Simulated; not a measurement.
The cost of calculations on GaBH6

GaBH6 has 8 atoms, and is taken here as neutral and with spin multiplicity 1. A run at the CCSD(T)/def2-TZVPD level (145 basis functions) needed 7.0 s, on 4 threads of an Arm Neoverse V2, building on an earlier run. Every run below took under ten seconds.

Neighbour distances: Ga–B 2.19 Å, Ga–H 1.55 to 1.77 Å, B–H 1.19 to 1.29 Å. Single points, run with an electronic-structure code. Hardware for each run: 4 threads of an Arm Neoverse V2.

Method        Basis                       Energy (hartree)  Correlation energy (hartree)  HOMO–LUMO gap (eV)  Wall time  Notes
PBE-D4        def2-TZVP (115 functions)   −1952.93841       –                             5.41                0.60 s     no search from other starts; started from an earlier run
revPBE-D4     def2-TZVP (115 functions)   −1953.15131       –                             5.50                0.55 s     no search from other starts; started from an earlier run
B97M-V        def2-TZVP (115 functions)   −1952.93443       –                             5.97                2.5 s      no search from other starts; started from an earlier run
r²SCAN-D4     def2-TZVP (115 functions)   −1953.25705       –                             6.07                1.2 s      no search from other starts; started from an earlier run
HF            STO-3G (29 functions)       −1928.68356       –                             13.68               0.10 s     no search from other starts
B3LYP-D4      def2-TZVP (115 functions)   −1953.35990       –                             7.13                0.70 s     no search from other starts; started from an earlier run
CAM-B3LYP-D4  def2-TZVP (115 functions)   −1953.38730       –                             9.91                0.75 s     no search from other starts; started from an earlier run
PBE0-D4       def2-TZVP (115 functions)   −1952.99368       –                             7.55                0.85 s     started from an earlier run
B2PLYP        def2-TZVP (115 functions)   −1952.87885       –                             –                   1.1 s      10 frozen orbitals; no search from other starts; started from an earlier run
MP2           def2-TZVP (115 functions)   −1951.76348       −0.36957                      –                   0.40 s     10 frozen orbitals; no search from other starts; started from an earlier run
RPA@PBE       def2-TZVP (115 functions)   −1952.00682       −0.65530                      –                   0.95 s     10 frozen orbitals; no search from other starts; started from an earlier run
CCSD(T)       def2-TZVPD (145 functions)  −1951.81392       −0.41936                      –                   7.0 s      10 frozen orbitals; no search from other starts; started from an earlier run

No ratio to PBE-D4/def2-TZVP is drawn for the higher levels, because of different settings or a start from an earlier run.

The CCSD(T)/def2-TZVPD run was launched with:
    dft run in.yaml --threads 4 --pin off --events-out ev --progress --plain --max-ram 3916MiB

Times are wall-clock times, each measured once on a host shared with other jobs, which makes it rough. The times of the program are those of a development build of December 2026. Unless noted, its times include a search for a lower state from other starts. Results belong to these settings; their convergence is not shown here.
